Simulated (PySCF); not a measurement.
# CH7BClPSi at 5 levels of theory: results, times and hardware

CH7BClPSi (SMILES BC[SiH](P)Cl) has 12 atoms, and is taken here as neutral and with spin multiplicity 1. An NMR calculation at the B3LYP/pcSseg-2 level (299 basis functions) needed 44 s in PySCF, on 1 thread of an Arm Neoverse V1. Every run below took under five minutes.

Neighbour distances include: Si–Cl 2.08 Å, Si–P 2.25 Å, Si–C 1.89 Å, B–C 1.54 Å. NMR calculations, computed with PySCF 2.14.0 (with in-house routines). Settings: pcSseg-2 (299 functions); density fitting. Hardware for each run: 1 thread of an Arm Neoverse V1.

| Method | Mean C shielding (ppm) | Mean H shielding (ppm) | HOMO–LUMO gap (eV) | Wall time |
| --- | --- | --- | --- | --- |
| KT3 | 142.4 | 27.16 | 4.10 | 55 s |
| PBE | 134.4 | 26.69 | 3.93 | 54 s |
| B3LYP | 138.3 | 27.18 | 5.57 | 44 s |
| CAM-B3LYP | 142.5 | 27.14 | 8.33 | 68 s |
| PBE0 | 143.7 | 26.94 | 5.99 | 45 s |

With matching settings and hardware, PBE0 took about 0.83 times as long as PBE. A ratio under one can come from fewer iterations or a quieter host.

Times are wall-clock times, each measured once on a shared host, where other jobs can slow it. The results hold for the settings shown, and need not be converged.
